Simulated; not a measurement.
# How long does r²SCAN take for CH3AlBrFTe?

CH3AlBrFTe has 8 atoms, and is taken here as neutral and with spin multiplicity 1. A run at the r²SCAN-D4/def2-SVP level (119 basis functions) needed 3.3 s, on 2 threads of an Arm Neoverse V1.

Neighbour distances include: Al–Te 2.64 Å, Te–F 2.32 Å, Al–Br 2.26 Å, Al–F 1.74 Å. Single points, run with an electronic-structure code. Each one ran with 2 threads of an Arm Neoverse V1.

| Method | Basis | Energy (hartree) | Wall time | Notes |
| --- | --- | --- | --- | --- |
| r²SCAN-D4 | def2-SVP (119 functions) | −3223.97845 | 3.3 s | no search from other starts; core potential |
| HF | STO-3G (67 functions) | −9468.12510 | 1.0 s |  |

No ratio is drawn from the two times, since the runs differ in settings.

The r²SCAN-D4/def2-SVP run was launched with `dft run input.yaml --threads 2 --pin off --max-ram 4350MiB --events-out events.jsonl --progress --plain --runs-dir runs`.

Each time is the wall time of a single run on a shared host, where other jobs can slow it. The times of the program are those of a development build of December 2026. Unless noted, its times include a search for a lower state from other starts. Results belong to these settings; their convergence is not shown here.
